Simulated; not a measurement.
# CH4BOSb: results and run times by method

CH4BOSb has 8 atoms, and is taken here with a charge of +1 and with spin multiplicity 2. A run at the B97M-V/def2-SVPD level (127 basis functions) finished in 26 s, on 2 threads of an Arm Neoverse V2. Every run below took under a minute.

Neighbour distances include: Sb–O 2.01 Å, C–Sb 2.65 Å, B–Sb 2.25 Å, C–O 1.43 Å. Single points with forces, run with an electronic-structure code. Settings: restricted open-shell; core potential. Each run used 2 threads of an Arm Neoverse V2.

| Method | Basis | Energy (hartree) | Wall time |
| --- | --- | --- | --- |
| BLYP-D4 | def2-TZVPP (199 functions) | −380.44053 | 14 s |
| B97M-V | def2-SVPD (127 functions) | −380.32766 | 26 s |

No ratio is drawn from the two times, since the runs differ in settings.

The B97M-V/def2-SVPD run was launched with `dft run in.yaml --threads 2 --pin off --events-out ev --progress --plain --max-ram 4352MiB`.

Each time is the wall time of a single run on a shared host, where other jobs can slow it. The program was a development build of December 2026, and later builds may differ in speed. Unless noted, its times include a search for a lower state from other starts. The results hold for the settings shown, and need not be converged.
